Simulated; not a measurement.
How long does HSE06 take for LaTlCl4?

The system is a periodic cell of composition LaTlCl4. A run at the HSE06 level (6 atoms, 4×4×2 k mesh) needed 28 min, on 1 thread of an Intel Xeon at 2.7 GHz.

Cell: 6 atoms, edges of 5.071, 5.069 and 9.065 Å, angles of 90°, 106.3° and 119.9°, 31.85 Å³ per atom. Single points, run with an electronic-structure code. Settings: no spin polarisation. Hardware for each run: 1 thread of an Intel Xeon at 2.7 GHz.

Method  Basis        k mesh  Gap (eV)  Pressure (GPa)  Largest force (eV/Å)  Wall time  Notes
PBE     PAW, 420 eV  6×6×4   3.45      –               –                     1.7 min    started from an earlier run; also bands on a path
r²SCAN  PAW, 500 eV  6×6×4   3.98      −0.6            0.042                 52 s       also forces and stress
HSE06   PAW, 420 eV  4×4×2   5.34      −0.4            0.065                 28 min     also forces, stress, bands on a path, DOS and populations

No ratio to PBE is drawn for r²SCAN or HSE06, since the runs differ in settings.

The HSE06 run was launched with:
    dft run input.yaml --threads 1 --pin off --max-ram 2560MiB --backend cpu --events-out ev --progress --plain --runs-dir out

Times are wall-clock times, each measured once on a shared host, where other jobs can slow it. The program was a development build of December 2026, and later builds may differ in speed. Gaps are read on the k mesh, which can miss the band edges. The results hold for the settings shown, and need not be converged.
